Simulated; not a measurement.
# C4H6FGeN: results and run times by method

C4H6FGeN (SMILES Fc1c[nH]c[c]1[GeH3]) has 13 atoms, and is taken here as neutral and with spin multiplicity 1. A run at the CCSD(T)/def2-SVP level (146 basis functions) needed 56 s, on 2 threads of an Arm Neoverse V2. Every run below took under a minute.

Neighbour distances include: Ge–C 1.93 Å, C–F 1.33 Å, C–N 1.36 to 1.37 Å, C–C 1.38 to 1.42 Å. Single points, computed with an electronic-structure code. Each run used 2 threads of an Arm Neoverse V2.

| Method | Basis | Energy (hartree) | Correlation energy (hartree) | Wall time | Notes |
| --- | --- | --- | --- | --- | --- |
| MP2 | def2-TZVPP (318 functions) | −2385.65167 | −1.34464 | 13 s | 15 frozen orbitals |
| CCSD(T) | def2-SVP (146 functions) | −2384.86468 | −1.17622 | 56 s | 15 frozen orbitals |

No ratio is drawn from the two times, since the runs differ in settings.

Another geometry was used too. Neighbour distances include: Ge–C 1.93 Å, C–F 1.34 Å, C–N 1.35 to 1.36 Å, C–C 1.36 to 1.41 Å. Single point, run with an electronic-structure code. Settings: def2-SVP (146 functions); no search from other starts. r²SCAN-D4 took 3.0 s on 2 threads of an Arm Neoverse V2. Result: energy −2386.94634 hartree, HOMO–LUMO gap 5.45 eV.

The CCSD(T)/def2-SVP run was launched with `dft run input.yaml --threads 2 --pin off --max-ram 5220MiB --events-out events.jsonl --progress --plain --runs-dir runs`.

Each time is the wall time of a single run on a shared host, where other jobs can slow it. The program was a development build of December 2026, and later builds may differ in speed. Unless noted, its times include a search for a lower state from other starts. Results belong to these settings; their convergence is not shown here.
